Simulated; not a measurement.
# What PBE and PBE0 cost for C8H12Zr

C8H12Zr has 21 atoms, and is taken here with a charge of +1 and with spin multiplicity 2. A run at the PBE0-D4/def2-TZVP level (360 basis functions) took 2.8 min, on 4 threads of an Arm Neoverse V1. Every run below took under five minutes.

Neighbour distances: Zr–C 2.21 to 2.90 Å, C–C 1.36 Å, C–H 1.11 Å. Single points, run with an electronic-structure code. Settings: def2-TZVP (360 functions); unrestricted; no search from other starts; core potential. Each one ran with 4 threads of an Arm Neoverse V1.

| Method | Energy (hartree) | Wall time | Notes |
| --- | --- | --- | --- |
| PBE-D4 | −358.40200 | 19 s | started from an earlier run |
| r²SCAN-D4 | −358.62818 | 88 s | started from an earlier run |
| PBE0-D4 | −358.38617 | 2.8 min |  |

No ratio to PBE-D4 is drawn for r²SCAN-D4 or PBE0-D4, because of different settings or a start from an earlier run.

The PBE0-D4 run was launched with `dft run in.yaml --threads 4 --pin off --events-out ev --progress --plain --max-ram 4787MiB`.

Times are wall-clock times, each measured once on a host shared with other jobs, which makes it rough. The program was a development build of December 2026, and later builds may differ in speed. The results hold for the settings shown, and need not be converged.
